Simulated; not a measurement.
# Timings for LaCu4: PBE, MP2 and more

LaCu4 has 5 atoms, and is taken here as neutral and with spin multiplicity 2. A run at the MP2/def2-TZVP level (220 basis functions) needed 40 s, on 4 threads of an Arm Neoverse V1, building on an earlier run.

Neighbour distances: La–Cu 2.72 to 2.82 Å, Cu–Cu 2.30 Å. Single points, run with an electronic-structure code. Settings: def2-TZVP (220 functions); unrestricted; no search from other starts; core potential; started from an earlier run. Hardware for each run: 4 threads of an Arm Neoverse V1.

| Method | Energy (hartree) | Correlation energy (hartree) | Dipole (D) | Wall time | Notes |
| --- | --- | --- | --- | --- | --- |
| PBE-D4 | −6592.81465 | – | 4.04 | 15 s | also forces |
| r²SCAN-D4 | −6593.69679 | – | – | 35 s |  |
| PBE0-D4 | −6592.73271 | – | – | 29 s |  |
| PBE-QIDH | −6591.48729 | – | – | 52 s | 36 frozen orbitals |
| MP2 | −6588.82328 | −2.00302 | – | 40 s | 36 frozen orbitals |

No ratio to PBE-D4 is drawn for the higher levels, since the runs differ in settings. ⟨S²⟩ of the unrestricted determinant reaches 1.09, against 0.75 for a pure spin state.

The MP2 run was launched with `dft run in.yaml --threads 4 --pin off --events-out ev --progress --plain --max-ram 4787MiB`.

Each time is the wall time of a single run on a shared host, where other jobs can slow it. The program was a development build of December 2026, and later builds may differ in speed. Results belong to these settings; their convergence is not shown here.
